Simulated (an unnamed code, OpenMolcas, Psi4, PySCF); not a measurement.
Timings for C2HClF2: PBE, CCSD(T) and more

C2HClF2 (SMILES FC(F)=CCl) has 6 atoms, and is taken here as neutral and with spin multiplicity 1. A run at the CCSD(T)/def2-TZVPP level (180 basis functions) needed 32 s in the unnamed code, on 4 threads of an Intel Xeon Platinum 8488C (Sapphire Rapids).

Neighbour distances: C–Cl 1.71 Å, C–F 1.31 Å, C–C 1.32 Å, C–H 1.08 Å. Single points, run with the unnamed code. Each one ran with 4 threads of an Intel Xeon Platinum 8488C (Sapphire Rapids).

Method     Basis                       Energy (hartree)  Correlation energy (hartree)  HOMO–LUMO gap (eV)  Dipole (D)  Wall time  Notes
LDA        def2-TZVPP (180 functions)  −733.35255        –                             5.21                –           0.70 s
BLYP-D4    def2-TZVPP (180 functions)  −736.76239        –                             5.26                –           1.2 s
B97M-V     def2-TZVPP (180 functions)  −736.60430        –                             5.95                –           2.9 s
r²SCAN-D4  def2-TZVPP (180 functions)  −736.63988        –                             5.76                0.96        2.3 s      also forces
HSE06-D4   def2-TZVPP (180 functions)  −736.34743        –                             6.81                –           2.0 s
PBE0-D4    def2-TZVPP (180 functions)  −736.36716        –                             7.60                –           1.7 s
ωB97X-V    def2-TZVPP (180 functions)  −736.63505        –                             12.24               –           3.4 s
B2PLYP     def2-TZVPP (180 functions)  −736.49204        –                             –                   –           3.3 s      9 frozen orbitals
MP2        def2-QZVPP (328 functions)  −735.88727        −1.07955                      –                   –           9.5 s      9 frozen orbitals
RPA@PBE    def2-TZVPP (180 functions)  −736.25014        −1.52792                      –                   –           3.4 s      9 frozen orbitals
CCSD(T)    def2-TZVPP (180 functions)  −735.83760        −1.05458                      –                   –           32 s       9 frozen orbitals

With matching settings and hardware, B2PLYP/def2-TZVPP took about 2.9 times as long as BLYP-D4/def2-TZVPP, RPA@PBE/def2-TZVPP about 2.9 times and CCSD(T)/def2-TZVPP about 28 times. No ratio to BLYP-D4/def2-TZVPP is drawn for r²SCAN-D4/def2-TZVPP or MP2/def2-QZVPP, since the runs differ in settings.

Neighbour distances: C–Cl 1.71 Å, C–F 1.31 Å, C–C 1.32 Å, C–H 1.08 Å. Single points, run with Psi4 1.11. Settings: 6-31G* (76 functions). Each one ran with 1 thread of an Intel Xeon at 2.5 GHz (Skylake/Cascade Lake).

Method   Energy (hartree)  Correlation energy (hartree)  HOMO–LUMO gap (eV)  Dipole (D)  Notes
PBE      −736.15920        –                             5.45                1.00        also forces
r²SCAN   −736.47308        –                             5.92                1.05
HF       −734.62629        –                             14.97               1.19
HSE06    −736.24488        –                             7.00                1.04        also forces
B2PLYP   −736.24394        –                             –                   –           9 frozen orbitals; density fitting for correlation
MP2      −735.33798        −0.71170                      –                   –           9 frozen orbitals
MP3      −735.35450        −0.72821                      –                   –           9 frozen orbitals
CCSD(T)  −735.38520        −0.75892                      –                   –           9 frozen orbitals

MP2 gives 94 % of the correlation energy of CCSD(T).

The geometry is the same as just above. Single points, run with PySCF 2.14.0. Settings: 6-31G* (76 functions). Each run used 1 thread of an Intel Xeon at 2.7 GHz.

Method   Energy (hartree)  Correlation energy (hartree)  HOMO–LUMO gap (eV)  Dipole (D)  Notes
PBE      −736.15920        –                             5.45                1.00
r²SCAN   −736.47314        –                             5.92                1.05
PBE0     −736.20255        –                             7.80                1.05
B2PLYP   −736.24375        –                             –                   –           9 frozen orbitals
CCSD(T)  −735.38520        −0.75892                      –                   –           9 frozen orbitals

The geometry is the same as just above. Single points, run with OpenMolcas 26.06. Settings: 6-31G* (76 functions). Hardware for each run: 1 thread of an Arm Neoverse V1.

Method   Energy (hartree)  Correlation energy (hartree)  HOMO–LUMO gap (eV)  Dipole (D)  Notes
PBE      −736.15920        –                             5.45                1.00        also forces
r²SCAN   −736.47315        –                             5.92                1.05        also forces
HF       −734.62629        –                             14.97               1.19        also forces
PBE0     −736.20255        –                             7.80                1.05        also forces
B2PLYP   −736.24375        –                             –                   –           9 frozen orbitals
MP2      −735.33798        −0.71170                      –                   –           9 frozen orbitals
CCSD(T)  −735.38520        −0.75892                      –                   –           9 frozen orbitals

MP2 gives 94 % of the correlation energy of CCSD(T).

The CCSD(T)/def2-TZVPP run was launched with:
    dft run in.yaml --threads 4 --pin off --events-out ev --progress --plain --max-ram 10444MiB

Times are wall-clock times, each measured once on a host shared with other jobs, which makes it rough. The times of the unnamed code are those of a development build of December 2026. Unless noted, its times include a search for a lower state from other starts. The results hold for the settings shown, and need not be converged.
